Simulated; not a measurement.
# What PBE and CCSD(T) cost for C4H14B2

C4H14B2 has 20 atoms, and is taken here as neutral and with spin multiplicity 1. A run at the CCSD(T)/def2-SVP level (154 basis functions) took 26 s, on 4 threads of an Intel Xeon at 2.8 GHz, building on an earlier run.

Neighbour distances include: C–C 1.54 Å, B–C 1.59 Å, B–B 1.80 Å, C–H 1.10 to 1.11 Å. Single points, computed with an electronic-structure code. Settings: no search from other starts. Each one ran with 4 threads of an Intel Xeon at 2.8 GHz.

| Method | Basis | Energy (hartree) | Correlation energy (hartree) | HOMO–LUMO gap (eV) | Dipole (D) | Wall time | Notes |
| --- | --- | --- | --- | --- | --- | --- | --- |
| PBE-D4 | def2-TZVP (270 functions) | −210.30255 | – | 5.61 | 0.73 | 3.6 s | started from an earlier run; also forces |
| revPBE-D4 | def2-TZVP (270 functions) | −210.59523 | – | 5.69 | – | 2.9 s | started from an earlier run |
| r²SCAN-D4 | def2-TZVP (270 functions) | −210.48070 | – | 6.22 | – | 4.2 s | started from an earlier run |
| HF | STO-3G (44 functions) | −206.49536 | – | 17.88 | – | 0.25 s |  |
| BHLYP-D4 | def2-TZVP (270 functions) | −210.49708 | – | 10.40 | – | 4.0 s | started from an earlier run |
| PBE0-D4 | def2-TZVP (270 functions) | −210.35480 | – | 7.96 | – | 4.7 s | started from an earlier run |
| PBE-QIDH | def2-TZVP (270 functions) | −210.30353 | – | – | – | 7.5 s | 6 frozen orbitals; started from an earlier run |
| MP2 | def2-TZVP (270 functions) | −209.96629 | −0.92351 | – | – | 4.6 s | 6 frozen orbitals; started from an earlier run |
| CCSD(T) | def2-SVP (154 functions) | −209.73188 | −0.90735 | – | – | 26 s | 6 frozen orbitals; started from an earlier run |

No ratio to PBE-D4/def2-TZVP is drawn for the higher levels, since the runs differ in settings.

The CCSD(T)/def2-SVP run was launched with `dft run in.yaml --threads 4 --pin off --events-out ev --progress --plain --max-ram 4787MiB`.

Times are wall-clock times, each measured once on a host shared with other jobs, which makes it rough. The times of the program are those of a development build of December 2026. Results belong to these settings; their convergence is not shown here.
